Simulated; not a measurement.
# What r²SCAN and CCSD(T) cost for Al2H2Cl4

Al2H2Cl4 has 8 atoms, and is taken here as neutral and with spin multiplicity 1. A run at the CCSD(T)/def2-SVP level (118 basis functions) took 9.0 s, on 2 threads of an Arm Neoverse V2. Every run below took under ten seconds.

Neighbour distances: Al–Cl 2.08 Å, Al–Al 2.56 Å, Al–H 1.73 Å. Single points, computed with an electronic-structure code. Each one ran with 2 threads of an Arm Neoverse V2.
- MP2 (def2-TZVPP, 280 functions; 30 frozen orbitals): 9.0 s; energy −2324.30008 hartree, correlation energy −0.91337 hartree
- CCSD(T) (def2-SVP, 118 functions; 30 frozen orbitals): 9.0 s; energy −2323.32434 hartree, correlation energy −0.73660 hartree

No ratio is drawn from the two times, since the runs differ in settings.

Another geometry was used too. Neighbour distances: Al–Cl 2.01 Å, Al–Al 2.67 Å, Al–H 1.78 to 1.79 Å. Single point, run with an electronic-structure code. Settings: def2-SVP (118 functions); no search from other starts. r²SCAN-D4 took 2.4 s on 2 threads of an Arm Neoverse V2. Result: energy −2326.26631 hartree, HOMO–LUMO gap 6.42 eV.

The CCSD(T)/def2-SVP run was launched with `dft run input.yaml --threads 2 --pin off --max-ram 5220MiB --events-out events.jsonl --progress --plain --runs-dir runs`.

Times are wall-clock times, each measured once on a shared host, where other jobs can slow it. The times of the program are those of a development build of December 2026. Unless noted, its times include a search for a lower state from other starts. The results hold for the settings shown, and need not be converged.
